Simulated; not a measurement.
How long does CCSD(T) take for C2H6AlNO?

C2H6AlNO has 11 atoms, and is taken here as neutral and with spin multiplicity 1. A run at the CCSD(T)/def2-TZVPP level (250 basis functions) needed 64 s, on 4 threads of an Intel Xeon Platinum 8488C (Sapphire Rapids). Every run below took under five minutes.

Neighbour distances include: Al–O 1.73 Å, Al–N 1.76 Å, Al–C 2.25 Å, C–O 1.43 Å. Single points, computed with an electronic-structure code. Hardware for each run: 4 threads of an Intel Xeon Platinum 8488C (Sapphire Rapids).

Method      Basis                       Energy (hartree)  Correlation energy (hartree)  HOMO–LUMO gap (eV)  Dipole (D)  Wall time  Notes
LDA         def2-TZVPP (250 functions)  −449.59452        –                             4.41                –           0.90 s
revPBE-D4   def2-TZVPP (250 functions)  −452.27167        –                             4.45                –           1.4 s
B97M-V      def2-TZVPP (250 functions)  −452.28361        –                             4.86                –           4.9 s
r²SCAN-D4   def2-TZVPP (250 functions)  −452.22911        –                             5.01                1.75        2.7 s      also forces
HSE06-D4    def2-TZVPP (250 functions)  −452.00211        –                             5.69                –           2.1 s
PBE0-D4     def2-TZVPP (250 functions)  −452.01954        –                             6.46                –           1.9 s
r²SCANh-D4  def2-TZVPP (250 functions)  −452.21614        –                             5.75                –           2.9 s
B2PLYP      def2-TZVPP (250 functions)  −452.08886        –                             –                   –           3.6 s      9 frozen orbitals
MP2         def2-QZVPP (478 functions)  −451.53881        −0.92361                      –                   –           15 s       9 frozen orbitals
RPA@PBE     def2-TZVPP (250 functions)  −451.93114        −1.39239                      –                   –           3.8 s      9 frozen orbitals
CCSD(T)     def2-TZVPP (250 functions)  −451.52602        −0.92830                      –                   –           64 s       9 frozen orbitals

With matching settings and hardware, B2PLYP/def2-TZVPP took about 2.6 times as long as revPBE-D4/def2-TZVPP, RPA@PBE/def2-TZVPP about 2.7 times and CCSD(T)/def2-TZVPP about 46 times. No ratio to revPBE-D4/def2-TZVPP is drawn for r²SCAN-D4/def2-TZVPP or MP2/def2-QZVPP, since the runs differ in settings.

The CCSD(T)/def2-TZVPP run was launched with:
    dft run in.yaml --threads 4 --pin off --events-out ev --progress --plain --max-ram 10444MiB

Each time is the wall time of a single run on a host shared with other jobs, which makes it rough. The program was a development build of December 2026, and later builds may differ in speed. Unless noted, its times include a search for a lower state from other starts. Results belong to these settings; their convergence is not shown here.
